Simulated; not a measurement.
# Timings for CoI2: PBE, PBE0 and more

CoI2 has 3 atoms, and is taken here with a charge of +1 and with spin multiplicity 3, which need not be its ground state. A run at the PBE0-D4/def2-TZVP level (145 basis functions) finished in 97 s, on 4 threads of an Arm Neoverse N1. Every run below took under five minutes.

Neighbour distances: Co–I 2.41 Å. Single points, computed with an electronic-structure code. Settings: def2-TZVP (145 functions); unrestricted; no search from other starts; core potential. Each run used 4 threads of an Arm Neoverse N1.
- PBE-D4 (started from an earlier run): 25 s; energy −1977.71241 hartree
- r²SCAN-D4 (started from an earlier run): 47 s; energy −1978.18201 hartree
- PBE0-D4: 97 s; energy −1977.74880 hartree

No ratio to PBE-D4 is drawn for r²SCAN-D4 or PBE0-D4, because of different settings or a start from an earlier run. ⟨S²⟩ of the unrestricted determinant reaches 3.02, against 2.00 for a pure spin state.

The PBE0-D4 run was launched with `dft run in.yaml --threads 4 --pin off --events-out ev --progress --plain --max-ram 3916MiB`.

Each time is the wall time of a single run on a shared host, where other jobs can slow it. The program was a development build of December 2026, and later builds may differ in speed. Results belong to these settings; their convergence is not shown here.
